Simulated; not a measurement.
# Timings for C2H4BN: PBE, B3LYP and more

C2H4BN (SMILES B#CCN) has 8 atoms, and is taken here as neutral and with spin multiplicity 1. A run at the B3LYP-D4/def2-TZVPP level (180 basis functions) finished in 3.5 s, on 2 threads of an Arm Neoverse V1. Every run below took under a minute.

Neighbour distances include: C–N 1.45 Å, C–C 1.44 Å, B–C 1.40 Å, N–H 1.01 Å. Single points, run with an electronic-structure code. Settings: def2-TZVPP (180 functions). Each one ran with 2 threads of an Arm Neoverse V1.

| Method | Energy (hartree) | HOMO–LUMO gap (eV) | Wall time |
| --- | --- | --- | --- |
| PBE-D4 | −157.83119 | – | 3.2 s |
| r²SCAN-D4 | −157.93366 | – | 5.5 s |
| B3LYP-D4 | −158.04625 | – | 3.5 s |
| PBE0-D4 | −157.83129 | 2.09 | 3.4 s |
| ωB97M-V | −157.95566 | – | 20 s |

With matching settings and hardware, r²SCAN-D4 took about 1.7 times as long as PBE-D4, and ωB97M-V about 6.3 times.

The B3LYP-D4 run was launched with `dft run in.yaml --threads 2 --pin off --events-out ev --progress --plain --max-ram 4352MiB`.

Each time is the wall time of a single run on a host shared with other jobs, which makes it rough. The program was a development build of December 2026, and later builds may differ in speed. Unless noted, its times include a search for a lower state from other starts. The results hold for the settings shown, and need not be converged.
